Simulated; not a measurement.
# The cost of calculations on BNH6O

BNH6O (SMILES [BH3-][NH2+]O) has 9 atoms, and is taken here as neutral and with spin multiplicity 1. A run at the CCSD(T)/def2-TZVP level (129 basis functions) took 28 s, on 1 thread of an Intel Xeon at 2.5 GHz (Skylake/Cascade Lake). Every run below took under a minute.

Neighbour distances include: N–O 1.41 Å, B–N 1.62 Å, O–H 0.97 Å, N–H 1.02 Å. Single points, computed with an electronic-structure code. Hardware for each run: 1 thread of an Intel Xeon at 2.5 GHz (Skylake/Cascade Lake).

| Method | Basis | Energy (hartree) | Correlation energy (hartree) | HOMO–LUMO gap (eV) | Dipole (D) | Wall time | Notes |
| --- | --- | --- | --- | --- | --- | --- | --- |
| PBE0 | def2-TZVPD (168 functions) | −158.24717 | – | 7.04 | 6.07 | 6.3 s | also forces |
| CCSD(T) | def2-TZVP (129 functions) | −158.10708 | −0.63718 | – | – | 28 s | 3 frozen orbitals |

No cost ratio is given, since the runs differ in settings.

Another geometry was used too. Neighbour distances include: N–O 1.41 Å, B–N 1.66 Å, O–H 0.97 Å, N–H 1.02 Å. Single point, run with an electronic-structure code. Settings: def2-SVP (72 functions); no search from other starts. r²SCAN-D4 took 2.9 s on 1 thread of an Intel Xeon at 2.5 GHz (Skylake/Cascade Lake). Result: energy −158.14530 hartree.

The CCSD(T)/def2-TZVP run was launched with `dft run input.yaml --threads 1 --pin off --max-ram 2610MiB --events-out events.jsonl --progress --plain --runs-dir runs`.

Times are wall-clock times, each measured once on a host shared with other jobs, which makes it rough. The times of the program are those of a development build of December 2026. Unless noted, its times include a search for a lower state from other starts. Results belong to these settings; their convergence is not shown here.
